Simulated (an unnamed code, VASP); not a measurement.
# Pb33Te32: PBEsol and HSE06

The system is a supercell of composition Pb33Te32 with a charge of +1 per cell. A run at the HSE06 level (65 atoms, 1×1×1 shifted k mesh) finished in 3.8 min in the unnamed code, on one NVIDIA GB300 GPU and 8 threads of an Arm Neoverse V2.

Cell: 65 atoms, edges of 12.880 Å, angles of 90°, 32.87 Å³ per atom. Single point with forces, populations and analysis of states, run with the unnamed code. Settings: plane waves to 420 eV with PAW; a 1×1×1 shifted k mesh; spin-polarised; symmetry off. HSE06 took 3.8 min on one NVIDIA GB300 GPU and 8 threads of an Arm Neoverse V2. Result: largest force 0.152 eV/Å.

At one k point in this cell, the results of HSE06 may be off.

Cell: 65 atoms, edges of 12.880 Å, angles of 90°, 32.87 Å³ per atom. Its atoms' positions may differ from those above. Single point with forces, stress, populations and fields on a grid, computed with VASP 6.6.1. Settings: plane waves to 400 eV with PAW (Pb_d, Te); a 1×1×1 shifted k mesh; spin-polarised; symmetry off; PBEsol. Result: largest force 0.065 eV/Å, net moment 0.01 μB.

The HSE06 run was launched with `dft run in.yaml --threads 8 --pin off --max-ram 118750MiB --runs-dir r --events-out ev --progress --plain --backend cuda --devices 0,`.

Each time is the wall time of a single run on a host shared with other jobs, which makes it rough. Other jobs may have used the GPU too. The unnamed code was a development build of December 2026, and later builds may differ in speed. With spin, its times can include a search for a lower state. The results hold for the settings shown, and need not be converged.
